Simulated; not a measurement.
How long does CCSD(T) take for MgF3?

MgF3 has 4 atoms, and is taken here as neutral and with spin multiplicity 2. A run at the CCSD(T)/def2-TZVPPD level (155 basis functions) needed 2.7 min, on 4 threads of an Arm Neoverse V1, building on an earlier run. Every run below took under five minutes.

Neighbour distances: Mg–F 1.82 Å. Single points, run with an electronic-structure code. Settings: unrestricted; no search from other starts; started from an earlier run. Each run used 4 threads of an Arm Neoverse V1.

Method     Basis                        Energy (hartree)  Correlation energy (hartree)  Wall time  Notes
PBE-D4     def2-TZVPD (155 functions)   −499.40895        –                             1.6 s
r²SCAN-D4  def2-TZVPD (155 functions)   −499.65737        –                             3.6 s
PBE0-D4    def2-TZVPD (155 functions)   −499.39023        –                             4.8 s
CCSD(T)    def2-TZVPPD (155 functions)  −499.04699        −0.95833                      2.7 min    4 frozen orbitals

No ratio to PBE-D4/def2-TZVPD is drawn for r²SCAN-D4/def2-TZVPD, PBE0-D4/def2-TZVPD or CCSD(T)/def2-TZVPPD, because of different settings or a start from an earlier run.

The CCSD(T)/def2-TZVPPD run was launched with:
    dft run in.yaml --threads 4 --pin off --events-out ev --progress --plain --max-ram 3916MiB

Each time is the wall time of a single run on a host shared with other jobs, which makes it rough. The times of the program are those of a development build of December 2026. Results belong to these settings; their convergence is not shown here.
